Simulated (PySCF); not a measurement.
# The cost of calculations on C5H9ClSi2

C5H9ClSi2 (SMILES [SiH3]C[Si]1(Cl)C=CC=C1) has 17 atoms, and is taken here as neutral and with spin multiplicity 1. An NMR calculation at the PBE0/pcSseg-1 level (202 basis functions) finished in 29 s in PySCF, on 1 thread of an Arm Neoverse V2. Every run below took under a minute.

Neighbour distances include: Si–Cl 2.08 Å, Si–C 1.87 to 1.88 Å, C–C 1.35 to 1.49 Å, Si–H 1.49 to 1.50 Å. NMR calculations, computed with PySCF 2.14.0 (with in-house routines). Settings: pcSseg-1 (202 functions); density fitting. Each one ran with 1 thread of an Arm Neoverse V2.

| Method | Mean C shielding (ppm) | Mean H shielding (ppm) | HOMO–LUMO gap (eV) | Wall time | Notes |
| --- | --- | --- | --- | --- | --- |
| B97-2 | 71.2 | 27.14 | 4.79 | 28 s |  |
| PBE0 | 69.0 | 26.97 | 5.06 | 29 s | also field gradients |

No ratio is drawn from the two times, since the runs differ in settings.

Times are wall-clock times, each measured once on a shared host, where other jobs can slow it. The results hold for the settings shown, and need not be converged.
